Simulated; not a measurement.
# How long does PBE0 take for C14H12Zr?

C14H12Zr has 27 atoms, and is taken here with a charge of −1 and with spin multiplicity 2. A run at the PBE0-D4/def2-SVP level (287 basis functions) took 49 s, on 4 threads of an Arm Neoverse V2. Every run below took under a minute.

Neighbour distances: Zr–C 2.22 to 2.54 Å, C–C 1.24 to 1.43 Å, C–H 1.08 to 1.10 Å. Single points, run with an electronic-structure code. Settings: def2-SVP (287 functions); unrestricted; no search from other starts; core potential. Each one ran with 4 threads of an Arm Neoverse V2.

| Method | Energy (hartree) | Wall time | Notes |
| --- | --- | --- | --- |
| PBE-D4 | −586.68414 | 18 s | started from an earlier run |
| PBE0-D4 | −586.71058 | 49 s |  |

No cost ratio is given, since the runs differ in settings. The highest filled level lies above zero in at least one run, where the extra charge is then held only by the finite basis.

The PBE0-D4 run was launched with `dft run in.yaml --threads 4 --pin off --events-out ev --progress --plain --max-ram 6963MiB`.

Times are wall-clock times, each measured once on a shared host, where other jobs can slow it. The times of the program are those of a development build of December 2026. The results hold for the settings shown, and need not be converged.
